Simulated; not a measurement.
Timings for AlBH6O: PBE and PBE0

AlBH6O has 9 atoms, and is taken here as neutral and with spin multiplicity 1. A geometry optimisation at the PBE0-D4/def2-SVP level (76 basis functions) finished in 27 s, on 2 threads of an Arm Neoverse V2. Every run below took under five minutes.

Neighbour distances at the start include: Al–O 1.72 Å, B–O 1.38 Å, Al–H 1.58 Å, B–H 1.21 to 1.22 Å. No bond of normal length joins AlBH4O and H2, which come within 2.11 Å. Geometry optimisation, computed with an electronic-structure code. Settings: def2-SVP (76 functions). PBE0-D4 took 27 s on 2 threads of an Arm Neoverse V2. Result: energy −345.74418 hartree, dipole 1.32 D.

Neighbour distances at the start include: Al–O 1.74 Å, B–O 1.38 Å, Al–H 1.59 to 1.60 Å, B–H 1.22 to 1.23 Å. No bond of normal length joins AlBH4O and H2, which come within 2.06 Å. Geometry optimisation, run with an electronic-structure code. Settings: def2-SVP (76 functions). PBE-D4 took 81 s on 1 thread of an Intel Xeon Platinum 8259CL (Cascade Lake). Result: energy −345.70556 hartree, dipole 1.36 D.

The PBE0-D4 run was launched with:
    dft run input.yaml --threads 2 --pin off --max-ram 3072MiB --backend cpu --events-out ev --progress --plain --runs-dir out

Each time is the wall time of a single run on a host shared with other jobs, which makes it rough. The times of the program are those of a development build of December 2026. Unless noted, its times include a search for a lower state from other starts. The results hold for the settings shown, and need not be converged.
